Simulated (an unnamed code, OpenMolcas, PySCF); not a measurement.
Timings for C3H8O2: BLYP, CCSD(T) and more

C3H8O2 (SMILES OCCCO) has 13 atoms, and is taken here as neutral and with spin multiplicity 1. A run at the CCSD(T)/def2-TZVPP level (267 basis functions) finished in 4.4 min in the unnamed code, on 4 threads of an Arm Neoverse V1.

Neighbour distances: C–O 1.41 Å, C–C 1.52 Å, O–H 0.96 Å, C–H 1.09 to 1.10 Å. Single points, computed with the unnamed code. Each run used 4 threads of an Arm Neoverse V1.

Method        Basis                       Energy (hartree)  Correlation energy (hartree)  HOMO–LUMO gap (eV)  Dipole (D)  Wall time  Notes
BLYP-D4       def2-TZVPP (267 functions)  −269.60003        –                             5.79                –           2.2 s
revPBE-D4     def2-TZVPP (267 functions)  −269.61833        –                             5.92                –           2.2 s
B97M-V        def2-TZVPP (267 functions)  −269.63225        –                             6.64                –           10 s
r²SCAN-D4     def2-TZVPP (267 functions)  −269.53067        –                             7.01                2.27        5.5 s      also forces
CAM-B3LYP-D4  def2-TZVPP (267 functions)  −269.57069        –                             10.62               –           3.6 s
HSE06-D4      def2-TZVPP (267 functions)  −269.36526        –                             7.61                –           3.2 s
PBE0-D4       def2-TZVPP (267 functions)  −269.37990        –                             8.39                –           2.7 s
B2PLYP        def2-TZVPP (267 functions)  −269.46748        –                             –                   –           6.0 s      5 frozen orbitals
MP2           def2-QZVPP (525 functions)  −269.17375        −1.07754                      –                   –           32 s       5 frozen orbitals
RPA@PBE       def2-TZVPP (267 functions)  −269.64288        −1.61092                      –                   –           6.5 s      5 frozen orbitals
CCSD(T)       def2-TZVPP (267 functions)  −269.16425        −1.08089                      –                   –           4.4 min    5 frozen orbitals

At the same numerical settings on the same kind of machine, B2PLYP/def2-TZVPP took about 2.7 times as long as BLYP-D4/def2-TZVPP, RPA@PBE/def2-TZVPP about 2.9 times and CCSD(T)/def2-TZVPP about 120 times. No ratio to BLYP-D4/def2-TZVPP is drawn for r²SCAN-D4/def2-TZVPP or MP2/def2-QZVPP, since the runs differ in settings.

Another geometry was used too. Neighbour distances: C–O 1.41 to 1.42 Å, C–C 1.52 Å, O–H 0.96 to 0.97 Å, C–H 1.09 to 1.10 Å. NMR calculations, run with PySCF 2.14.0 (with in-house routines). Settings: pcSseg-2 (292 functions); density fitting. Hardware for each run: 1 thread of an Intel Xeon 6975P-C (Granite Rapids).

Method  Mean C shielding (ppm)  Mean H shielding (ppm)  HOMO–LUMO gap (eV)
KT3     120.6                   28.77                   5.53
B97-2   124.4                   28.85                   7.68

Another geometry was used too. Neighbour distances: C–O 1.41 Å, C–C 1.53 Å, O–H 0.96 Å, C–H 1.09 to 1.10 Å. Single points, run with OpenMolcas 26.06.

Method  Basis                      Energy (hartree)  Correlation energy (hartree)  HOMO–LUMO gap (eV)  Dipole (D)  Hardware                   Notes
O3LYP   def2-TZVP (203 functions)  −269.57808        –                             6.78                2.28        1 thread, Arm Neoverse V1  RICD fitting
MP2     6-31G (61 functions)       −268.27331        −0.43080                      –                   –           1 thread, Arm Neoverse V2  7 frozen orbitals

The CCSD(T)/def2-TZVPP run was launched with:
    dft run in.yaml --threads 4 --pin off --events-out ev --progress --plain --max-ram 10444MiB

Each time is the wall time of a single run on a host shared with other jobs, which makes it rough. The times of the unnamed code are those of a development build of December 2026. Unless noted, its times include a search for a lower state from other starts. Results belong to these settings; their convergence is not shown here.
